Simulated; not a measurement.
# What PBEsol and r²SCAN cost for ZnGe3O4

The system is a crystal of composition ZnGe3O4. A relaxation of cell and atoms at the r²SCAN+rVV10 level (8 atoms, 8×8×8 k mesh) took 43 s, on 4 threads of an Arm Neoverse V2. Every run below took under a minute.

Starting cell: 8 atoms, space group R-3m, edges of 10.979 Å, angles of 16.9°, 12.15 Å³ per atom. Relaxation of cell and atoms, computed with an electronic-structure code. Settings: plane waves to 500 eV with PAW; an 8×8×8 k mesh; no spin polarisation. r²SCAN+rVV10 took 43 s on 4 threads of an Arm Neoverse V2. Result: relaxed volume 12.23 Å³/atom, no gap.

Starting cell: 8 atoms, space group R-3m, edges of 10.612 Å, angles of 17.4°, 11.61 Å³ per atom. Relaxation of cell and atoms, computed with an electronic-structure code. Settings: plane waves to 420 eV with PAW; an 8×8×8 k mesh; no spin polarisation. PBEsol took 29 s on 4 threads of an Arm Neoverse V2. Result: relaxed volume 12.15 Å³/atom, no gap.

The r²SCAN+rVV10 run was launched with `dft run input.yaml --threads 4 --pin off --max-ram 4608MiB --backend cpu --events-out ev --progress --plain --runs-dir out`.

Each time is the wall time of a single run on a host shared with other jobs, which makes it rough. The times of the program are those of a development build of December 2026. Results belong to these settings; their convergence is not shown here.
